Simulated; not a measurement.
# The cost of calculations on C4H4BN3

C4H4BN3 (SMILES Bc1c[nH]nc1C#N) has 12 atoms, and is taken here as neutral and with spin multiplicity 1. A run at the CCSD(T)/def2-SVP level (132 basis functions) took 23 s, on 2 threads of an Intel Xeon Platinum 8375C (Ice Lake).

Neighbour distances include: N–N 1.33 Å, C–N 1.16 to 1.34 Å, C–C 1.39 to 1.44 Å, B–C 1.53 Å. Single points, run with an electronic-structure code. Hardware for each run: 2 threads of an Intel Xeon Platinum 8375C (Ice Lake).

| Method | Basis | Energy (hartree) | Correlation energy (hartree) | Wall time | Notes |
| --- | --- | --- | --- | --- | --- |
| MP2 | def2-TZVPP (304 functions) | −343.21178 | −1.29877 | 11 s | 8 frozen orbitals |
| CCSD(T) | def2-SVP (132 functions) | −342.67318 | −1.14723 | 23 s | 8 frozen orbitals |

No cost ratio is given, since the runs differ in settings.

Another geometry was used too. Neighbour distances include: N–N 1.33 Å, C–N 1.15 to 1.34 Å, C–C 1.39 to 1.43 Å, B–C 1.53 Å. Single point, run with an electronic-structure code. Settings: def2-SVP (132 functions); no search from other starts. r²SCAN-D4 took 2.2 s on 2 threads of an Intel Xeon Platinum 8375C (Ice Lake). Result: energy −343.43202 hartree, HOMO–LUMO gap 4.50 eV.

The CCSD(T)/def2-SVP run was launched with `dft run input.yaml --threads 2 --pin off --max-ram 5220MiB --events-out events.jsonl --progress --plain --runs-dir runs`.

Times are wall-clock times, each measured once on a shared host, where other jobs can slow it. The times of the program are those of a development build of December 2026. Unless noted, its times include a search for a lower state from other starts. The results hold for the settings shown, and need not be converged.
